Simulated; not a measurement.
# What HF and r²SCAN cost for CH2Si

CH2Si has 4 atoms, and is taken here with a charge of +1 and with spin multiplicity 2. A run at the r²SCAN-D4/def2-SVP level (42 basis functions) needed 5.4 s, on 1 thread of an Arm Neoverse V2. Every run below took under ten seconds.

Neighbour distances: Si–C 1.70 Å, Si–H 1.72 Å. No bond of normal length joins CHSi and H, which come within 0.95 Å. Single points, computed with an electronic-structure code. Settings: unrestricted. Each one ran with 1 thread of an Arm Neoverse V2.
- r²SCAN-D4 (def2-SVP, 42 functions; no search from other starts): 5.4 s; energy −327.97804 hartree
- HF (STO-3G, 16 functions): 0.56 s; energy −323.63831 hartree

No cost ratio is given, since the runs differ in settings. ⟨S²⟩ of the unrestricted determinant reaches 2.33, against 0.75 for a pure spin state.

The r²SCAN-D4/def2-SVP run was launched with `dft run input.yaml --threads 1 --pin off --max-ram 2610MiB --events-out events.jsonl --progress --plain --runs-dir runs`.

Each time is the wall time of a single run on a shared host, where other jobs can slow it. The times of the program are those of a development build of December 2026. Unless noted, its times include a search for a lower state from other starts. Results belong to these settings; their convergence is not shown here.
